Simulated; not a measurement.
# What HF and r²SCAN cost for C5H6ClFO

C5H6ClFO (SMILES O=CCC=C(F)CCl) has 14 atoms, and is taken here as neutral and with spin multiplicity 1. A run at the r²SCAN-D4/def2-SVP level (146 basis functions) needed 1.9 s, on 4 threads of an Arm Neoverse V2. Every run below took under ten seconds.

Neighbour distances include: C–Cl 1.80 Å, C–F 1.35 Å, C–O 1.20 Å, C–C 1.33 to 1.51 Å. Single points, run with an electronic-structure code. Each one ran with 4 threads of an Arm Neoverse V2.

| Method | Basis | Energy (hartree) | Wall time | Notes |
| --- | --- | --- | --- | --- |
| r²SCAN-D4 | def2-SVP (146 functions) | −828.72282 | 1.9 s | no search from other starts |
| HF | STO-3G (50 functions) | −816.91346 | 0.18 s |  |

No cost ratio is given, since the runs differ in settings.

The r²SCAN-D4/def2-SVP run was launched with `dft run input.yaml --threads 4 --pin off --max-ram 7830MiB --events-out events.jsonl --progress --plain --runs-dir runs`.

Each time is the wall time of a single run on a shared host, where other jobs can slow it. The times of the program are those of a development build of December 2026. Unless noted, its times include a search for a lower state from other starts. The results hold for the settings shown, and need not be converged.
